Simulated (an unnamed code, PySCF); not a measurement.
# How long does CCSD(T) take for C4H12BP?

C4H12BP (SMILES CCCB(C)P) has 18 atoms, and is taken here as neutral and with spin multiplicity 1. A run at the CCSD(T)/def2-SVP level (148 basis functions) took 42 s in the unnamed code, on 2 threads of an Intel Xeon at 2.7 GHz.

Neighbour distances include: B–P 1.91 Å, C–C 1.52 to 1.53 Å, B–C 1.57 to 1.58 Å, P–H 1.42 Å. NMR calculations, computed with PySCF 2.14.0 (with in-house routines). Settings: pcSseg-1 (169 functions); density fitting. Each run used 1 thread of an Arm Neoverse N1.
- KT2: mean C shielding 159.4 ppm, mean H shielding 29.70 ppm, HOMO–LUMO gap 4.21 eV
- PBE0 (continuum solvent, dimethylsulfoxide): mean C shielding 161.9 ppm, mean H shielding 29.75 ppm, HOMO–LUMO gap 6.36 eV

Another geometry was used too. Neighbour distances include: B–P 1.92 Å, C–C 1.53 to 1.54 Å, B–C 1.58 Å, P–H 1.42 Å. Single points, run with the unnamed code. Hardware for each run: 2 threads of an Intel Xeon at 2.7 GHz.
- MP2 (def2-TZVPP, 365 functions; 10 frozen orbitals): 19 s; energy −524.93152 hartree, correlation energy −0.96565 hartree
- CCSD(T) (def2-SVP, 148 functions; 10 frozen orbitals): 42 s; energy −524.55574 hartree, correlation energy −0.90222 hartree

No ratio is drawn from the two times, since the runs differ in settings.

Another geometry was used too. Neighbour distances include: B–P 1.89 Å, C–C 1.52 to 1.54 Å, B–C 1.57 to 1.59 Å, P–H 1.38 Å. Single point, computed with the unnamed code. Settings: def2-SVP (148 functions); no search from other starts. r²SCAN-D4 took 2.8 s on 2 threads of an Intel Xeon at 2.7 GHz. Result: energy −525.47058 hartree, HOMO–LUMO gap 4.79 eV.

The CCSD(T)/def2-SVP run was launched with `dft run input.yaml --threads 2 --pin off --max-ram 5220MiB --events-out events.jsonl --progress --plain --runs-dir runs`.

Times are wall-clock times, each measured once on a host shared with other jobs, which makes it rough. The times of the unnamed code are those of a development build of December 2026. Unless noted, its times include a search for a lower state from other starts. The results hold for the settings shown, and need not be converged.
